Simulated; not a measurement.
# C5H6F2OS: results and run times by method

C5H6F2OS (SMILES O=C1CC(F)SCC1F) has 15 atoms, and is taken here as neutral and with spin multiplicity 1. A run at the CCSD(T)/def2-SVP level (160 basis functions) finished in 80 s, on 4 threads of an Arm Neoverse V1. Every run below took under five minutes.

Neighbour distances include: C–S 1.83 Å, C–F 1.38 to 1.39 Å, C–O 1.21 Å, C–C 1.53 to 1.54 Å. Single points, computed with an electronic-structure code. Each run used 4 threads of an Arm Neoverse V1.
- MP2 (def2-TZVPP, 374 functions; 13 frozen orbitals): 16 s; energy −866.00226 hartree, correlation energy −1.71251 hartree
- CCSD(T) (def2-SVP, 160 functions; 13 frozen orbitals): 80 s; energy −865.04336 hartree, correlation energy −1.45058 hartree

No ratio is drawn from the two times, since the runs differ in settings.

Another geometry was used too. Neighbour distances include: C–S 1.81 to 1.82 Å, C–F 1.37 Å, C–O 1.20 Å, C–C 1.52 to 1.53 Å. Single point, run with an electronic-structure code. Settings: def2-SVP (160 functions); no search from other starts. r²SCAN-D4 took 2.8 s on 4 threads of an Arm Neoverse V1. Result: energy −866.49453 hartree.

The CCSD(T)/def2-SVP run was launched with `dft run input.yaml --threads 4 --pin off --max-ram 7830MiB --events-out events.jsonl --progress --plain --runs-dir runs`.

Each time is the wall time of a single run on a host shared with other jobs, which makes it rough. The program was a development build of December 2026, and later builds may differ in speed. Unless noted, its times include a search for a lower state from other starts. The results hold for the settings shown, and need not be converged.
